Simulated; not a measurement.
What PBE and CCSD(T) cost for C3H9O4P

C3H9O4P has 17 atoms, and is taken here with a charge of +1 and with spin multiplicity 2. A run at the CCSD(T)/def2-SVP level (161 basis functions) needed 3.5 min, on 8 threads of an Arm Neoverse V2.

Neighbour distances: P–O 1.54 to 1.60 Å, C–O 1.45 to 1.46 Å, C–H 1.09 to 1.10 Å. Single points, computed with an electronic-structure code. Settings: def2-SVP (161 functions); unrestricted. Each run used 8 threads of an Arm Neoverse V2.

Method   Energy (hartree)  Correlation energy (hartree)  Wall time  Notes
BLYP     −761.15754        –                             3.6 s
PBE      −760.64443        –                             3.9 s
r²SCAN   −761.03106        –                             8.7 s
HF       −758.36402        –                             3.9 s
B3LYP    −761.28768        –                             4.2 s
PBE0-D4  −760.69165        –                             4.5 s
ωB97M-V  −761.08778        –                             19 s
B2PLYP   −760.73331        –                             7.8 s      12 frozen orbitals
MP2      −759.57699        −1.21297                      3.6 s      12 frozen orbitals
RPA@PBE  −760.23026        −2.00318                      7.5 s      12 frozen orbitals
CCSD(T)  −759.68857        −1.32455                      3.5 min    12 frozen orbitals

No ratio to PBE is drawn for the higher levels, because of different settings or searches for a lower state. MP2 gives 92 % of the correlation energy of CCSD(T).

The CCSD(T) run was launched with:
    dft run in.yaml --threads 8 --pin off --max-ram 17400MiB --events-out events.jsonl --progress --plain --runs-dir runs

Times are wall-clock times, each measured once on a host shared with other jobs, which makes it rough. The program was a development build of December 2026, and later builds may differ in speed. Unless noted, its times include a search for a lower state from other starts. Results belong to these settings; their convergence is not shown here.
